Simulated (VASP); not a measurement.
# Timings for Be3Zn7O10: PBEsol and HSE06

The system is an interface cell of composition Be3Zn7O10. A run at the HSE06 level (20 atoms, 4×4×1 k mesh) needed 46 min in VASP, on one NVIDIA H100 GPU and 4 MPI ranks on an AMD EPYC 7R13 (Zen 3).

Cell: 20 atoms, edges of 3.230, 3.230 and 24.098 Å, angles of 90°, 90° and 120°. Single points with forces, stress and fields on a grid, computed with VASP 6.6.1. Settings: plane waves to 520 eV with PAW (Be, O, Zn); no spin polarisation.
- PBEsol (6×6×1 mesh): 3.2 min with 1 MPI rank on an Intel Xeon (Emerald Rapids); gap 0.90 eV, largest force 0.058 eV/Å
- HSE06 (4×4×1 mesh; PRECFOCK = Fast): 46 min on one NVIDIA H100 GPU and 4 MPI ranks on an AMD EPYC 7R13 (Zen 3); gap 2.64 eV, largest force 0.278 eV/Å

No cost ratio is given, since the runs differ in hardware and settings. The time of HSE06 includes a first step with PBE, which took 56 s. A busy host probably lengthened the run of HSE06.

Each step of the HSE06 run was launched with `mpirun -np 4 vasp_std > vasp.out`.

Times are wall-clock times, each measured once on a shared host, where other jobs can slow it. Other jobs may have used the GPU too. Gaps lie between the cell's highest filled and lowest empty level on the k mesh. Results belong to these settings; their convergence is not shown here.
